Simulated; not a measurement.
# Timings for C4H4BClO: HF and r²SCAN

C4H4BClO (SMILES OC1=CBC=C1Cl) has 11 atoms, and is taken here as neutral and with spin multiplicity 1. A run at the r²SCAN-D4/def2-SVP level (122 basis functions) took 4.2 s, on 2 threads of an AMD EPYC 7R43 (Zen 3). Every run below took under ten seconds.

Neighbour distances include: C–Cl 1.73 Å, C–O 1.33 Å, C–C 1.33 to 1.50 Å, B–C 1.54 to 1.59 Å. Single points, computed with an electronic-structure code. Each run used 2 threads of an AMD EPYC 7R43 (Zen 3).

| Method | Basis | Energy (hartree) | HOMO–LUMO gap (eV) | Wall time | Notes |
| --- | --- | --- | --- | --- | --- |
| r²SCAN-D4 | def2-SVP (122 functions) | −714.54958 | 1.98 | 4.2 s | no search from other starts |
| HF | STO-3G (43 functions) | −704.67252 | – | 0.51 s |  |

No cost ratio is given, since the runs differ in settings.

The r²SCAN-D4/def2-SVP run was launched with `dft run input.yaml --threads 2 --pin off --max-ram 5220MiB --events-out events.jsonl --progress --plain --runs-dir runs`.

Each time is the wall time of a single run on a host shared with other jobs, which makes it rough. The program was a development build of December 2026, and later builds may differ in speed. Unless noted, its times include a search for a lower state from other starts. Results belong to these settings; their convergence is not shown here.
